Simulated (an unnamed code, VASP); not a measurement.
# What PBE cost for HfZnN2

The system is a crystal of composition HfZnN2.

Starting cell: 4 atoms, space group P3m1, edges of 3.269, 3.269 and 5.315 Å, angles of 90°, 90° and 120°, 12.30 Å³ per atom. Relaxations of cell and atoms, computed with the unnamed code. Settings: no spin polarisation.

| Method | Basis | k mesh | Relaxed volume (Å³/atom) | Gap (eV) | Wall time | Hardware |
| --- | --- | --- | --- | --- | --- | --- |
| PBE | PAW, 420 eV | 12×12×6 | 12.31 | 2.25 | 61 s | 1 thread, Intel Xeon at 2.7 GHz |
| r²SCAN | PAW, 500 eV | 9×9×6 | 12.05 | 2.65 | 1.7 min | 1 thread, Arm Neoverse V2 |

No ratio is drawn from the two times, since the runs differ in hardware and settings.

Another cell: 4 atoms, space group P3m1, edges of 3.533, 3.533 and 4.865 Å, angles of 90°, 90° and 120°, 13.14 Å³ per atom. Single point with forces and stress, run with VASP 6.6.1. Settings: plane waves to 520 eV with PAW (Hf_pv, N, Zn); a 6×6×4 k mesh; no spin polarisation; HSE06. Result: gap 2.34 eV, pressure −0.5 GPa, largest force 0.271 eV/Å.

HSE06 includes a first step with PBE.

Each step of the HSE06 run was launched with `mpirun -np 4 vasp_std > vasp.out`.

Times are wall-clock times, each measured once on a shared host, where other jobs can slow it. The times of the unnamed code are those of a development build of December 2026. Gaps are read on the k mesh, which can miss the band edges. Results belong to these settings; their convergence is not shown here.
